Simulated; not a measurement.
# How long does r²SCAN take for BNHO?

BNHO (SMILES [BH-]1=NO1) has 4 atoms, and is taken here with a charge of −1 and with spin multiplicity 1. A run at the r²SCAN-D4/def2-SVPD level (71 basis functions) took 1.8 s, on 1 thread of an Intel Xeon at 2.5 GHz (Skylake/Cascade Lake).

Neighbour distances: N–O 1.60 Å, B–O 1.39 Å, B–N 1.33 Å, B–H 1.19 Å. Single points, computed with an electronic-structure code. Hardware for each run: 1 thread of an Intel Xeon at 2.5 GHz (Skylake/Cascade Lake).

| Method | Basis | Energy (hartree) | Wall time | Notes |
| --- | --- | --- | --- | --- |
| r²SCAN-D4 | def2-SVPD (71 functions) | −155.18690 | 1.8 s | no search from other starts |
| HF | STO-3G (16 functions) | −152.31990 | 0.18 s |  |

No cost ratio is given, since the runs differ in settings.

The r²SCAN-D4/def2-SVPD run was launched with `dft run input.yaml --threads 1 --pin off --max-ram 2610MiB --events-out events.jsonl --progress --plain --runs-dir runs`.

Times are wall-clock times, each measured once on a shared host, where other jobs can slow it. The program was a development build of December 2026, and later builds may differ in speed. Unless noted, its times include a search for a lower state from other starts. The results hold for the settings shown, and need not be converged.
